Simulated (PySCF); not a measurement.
# Timings for C3H5FN2: r²SCAN and ωB97X

C3H5FN2 (SMILES FC1C=[NH+][CH-]N1) has 11 atoms, and is taken here as neutral and with spin multiplicity 1. A run at the ωB97X-D3(BJ)/ma-def2-SVP level (133 basis functions) took 8.1 s in PySCF, on 1 thread of an Intel Xeon Platinum 8175M (Skylake). Every run below took under a minute.

Neighbour distances include: C–F 1.47 Å, C–N 1.32 to 1.43 Å, C–C 1.46 Å, N–H 1.01 Å. Single points, computed with PySCF 2.14.0 (with in-house routines). Settings: density fitting. Each run used 1 thread of an Intel Xeon Platinum 8175M (Skylake).

| Method | Basis | Energy (hartree) | HOMO–LUMO gap (eV) | Dipole (D) | Wall time |
| --- | --- | --- | --- | --- | --- |
| r²SCAN-D3(BJ) | def2-SVP (109 functions) | −326.19391 | 3.17 | 3.60 | 19 s |
| ωB97X-D3(BJ) | ma-def2-SVP (133 functions) | −326.47367 | 8.37 | 4.12 | 8.1 s |

No cost ratio is given, since the runs differ in settings.

Times are wall-clock times, each measured once on a host shared with other jobs, which makes it rough. The results hold for the settings shown, and need not be converged.
